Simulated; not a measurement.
# How long does HSE06 take for In15AsO24?

The system is a supercell of composition In15AsO24 with a charge of +1 per cell. A run at the HSE06 level (40 atoms, 1×1×1 shifted k mesh) took 3.0 min, on 8 threads of an Arm Neoverse V2, building on an earlier run.

Cell: 40 atoms, edges of 8.910 Å, angles of 109.5°, 13.61 Å³ per atom. Single points with forces, computed with an electronic-structure code. Settings: a 1×1×1 shifted k mesh; spin-polarised; total moment held. Hardware for each run: 8 threads of an Arm Neoverse V2.

| Method | Basis | Gap (eV) | Largest force (eV/Å) | Net moment (μB) | Wall time | Notes |
| --- | --- | --- | --- | --- | --- | --- |
| LDA | PAW (an earlier set), 420 eV | 0.25 | 0.169 | 1.00 | 12 s |  |
| PBE | PAW (an earlier set), 550 eV | 0.33 | 0.007 | 1.00 | 18 s |  |
| r²SCAN | PAW (an earlier set), 500 eV | 0.62 | 0.140 | 1.00 | 21 s |  |
| HSE06 | PAW (an earlier set), 420 eV | 1.31 | 0.232 | 1.00 | 3.0 min | started from an earlier run; also populations, field gradients and analysis of states |

No ratio to PBE is drawn for r²SCAN or HSE06, since the runs differ in settings. From LDA to HSE06 the gap goes from 0.25 to 1.31 eV.

The HSE06 run was launched with `dft run input.yaml --threads 8 --pin off --max-ram 19783MiB --backend cpu --events-out ev --progress --plain --runs-dir out`.

Each time is the wall time of a single run on a host shared with other jobs, which makes it rough. The program was a development build of December 2026, and later builds may differ in speed. With spin, its times can include a search for a lower state. Gaps lie between the cell's highest filled and lowest empty level on the k mesh. The 1×1×1 mesh is coarse, and a denser one would cost more. Results belong to these settings; their convergence is not shown here.
